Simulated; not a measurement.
# What PBE and r²SCAN cost for Te3O

The system is a crystal of composition Te3O. A run at the r²SCAN level (8 atoms, 6×6×6 k mesh) needed 2.1 min, on 1 thread of an Intel Xeon at 2.5 GHz (Skylake/Cascade Lake). Every run below took under five minutes.

Cell: 8 atoms, space group R-3, edges of 6.619 Å, angles of 68.5°, 30.21 Å³ per atom. Single points with forces and stress, computed with an electronic-structure code. Settings: a 6×6×6 k mesh; no spin polarisation. Hardware for each run: 1 thread of an Intel Xeon at 2.5 GHz (Skylake/Cascade Lake).

| Method | Basis | Gap (eV) | Pressure (GPa) | Largest force (eV/Å) | Wall time | Notes |
| --- | --- | --- | --- | --- | --- | --- |
| PBE | PAW, 420 eV | 0.06 | 0.0 | 0.002 | 3.3 min | also DOS, populations and fields on a grid |
| r²SCAN | PAW, 500 eV | 0.06 | −1.4 | 0.176 | 2.1 min |  |

No cost ratio is given, since the runs differ in settings.

The r²SCAN run was launched with `dft run input.yaml --threads 1 --pin off --max-ram 2560MiB --backend cpu --events-out ev --progress --plain --runs-dir out`.

Each time is the wall time of a single run on a host shared with other jobs, which makes it rough. The times of the program are those of a development build of December 2026. Gaps are read on the k mesh, which can miss the band edges. Results belong to these settings; their convergence is not shown here.
